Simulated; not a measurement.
Timings for B8P8: PBE and PBE0

B8P8 has 16 atoms, and is taken here with a charge of −1 and with spin multiplicity 2. A run at the PBE0-D4/def2-SVP level (256 basis functions) needed 31 s, on 4 threads of an Arm Neoverse V1, building on an earlier run.

Neighbour distances: B–P 1.90 to 1.98 Å, B–B 1.98 to 2.10 Å. Single points, run with an electronic-structure code. Settings: def2-SVP (256 functions); unrestricted; no search from other starts; started from an earlier run. Hardware for each run: 4 threads of an Arm Neoverse V1.

Method   Energy (hartree)  Wall time
PBE-D4   −2927.38749       22 s
PBE0-D4  −2927.63324       31 s

No ratio is drawn from the two times, because of a start from an earlier run.

The PBE0-D4 run was launched with:
    dft run in.yaml --threads 4 --pin off --events-out ev --progress --plain --max-ram 6963MiB

Times are wall-clock times, each measured once on a host shared with other jobs, which makes it rough. The program was a development build of December 2026, and later builds may differ in speed. The results hold for the settings shown, and need not be converged.
